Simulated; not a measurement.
# Timings for CH3BrSn: HF and r²SCAN

CH3BrSn (SMILES Br[CH2][SnH]) has 6 atoms, and is taken here as neutral and with spin multiplicity 1. A run at the r²SCAN-D4/def2-SVP level (87 basis functions) took 3.3 s, on 1 thread of an Arm Neoverse V1. Every run below took under ten seconds.

Neighbour distances: Sn–C 2.28 Å, C–Br 1.98 Å, Sn–H 1.83 Å, C–H 1.09 Å. Single points, run with an electronic-structure code. Hardware for each run: 1 thread of an Arm Neoverse V1.

| Method | Basis | Energy (hartree) | Wall time | Notes |
| --- | --- | --- | --- | --- |
| r²SCAN-D4 | def2-SVP (87 functions) | −2828.02536 | 3.3 s | no search from other starts; core potential |
| HF | STO-3G (53 functions) | −8547.05326 | 0.77 s |  |

No ratio is drawn from the two times, since the runs differ in settings.

The r²SCAN-D4/def2-SVP run was launched with `dft run input.yaml --threads 1 --pin off --max-ram 2610MiB --events-out events.jsonl --progress --plain --runs-dir runs`.

Each time is the wall time of a single run on a shared host, where other jobs can slow it. The times of the program are those of a development build of December 2026. Unless noted, its times include a search for a lower state from other starts. Results belong to these settings; their convergence is not shown here.
